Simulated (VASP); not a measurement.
# Ba: results and run times by method

The system is a crystal of composition Ba. A run at the r²SCAN level (8 atoms, 2×2×2 k mesh) needed 4.9 min in VASP, with 1 MPI rank on an Intel Xeon Platinum 8559C (Emerald Rapids).

Cell: 8 atoms, space group Pm-3n, edges of 8.077 Å, angles of 90°, 65.88 Å³ per atom. Single points, computed with VASP 6.6.1. Settings: plane waves to 520 eV with PAW (Ba_sv); a 2×2×2 k mesh; no spin polarisation.
- PBE: 90 s with 1 MPI rank on an Intel Xeon Platinum 8559C (Emerald Rapids); no gap, pressure −0.3 GPa
- PBEsol (also fields on a grid): 6.4 min with 1 MPI rank on an Intel Xeon Platinum 8488C (Sapphire Rapids); no gap, pressure −1.0 GPa
- r²SCAN: 4.9 min with 1 MPI rank on an Intel Xeon Platinum 8559C (Emerald Rapids); no gap, pressure −0.1 GPa

No ratio to PBE is drawn for r²SCAN, because of possibly different loads on the hosts. The time of r²SCAN includes a first step with PBE, which took 66 s.

Each step of the r²SCAN run was launched with `mpirun -np 1 vasp_std > vasp.out`.

Times are wall-clock times, each measured once on a host shared with other jobs, which makes it rough. The results hold for the settings shown, and need not be converged.
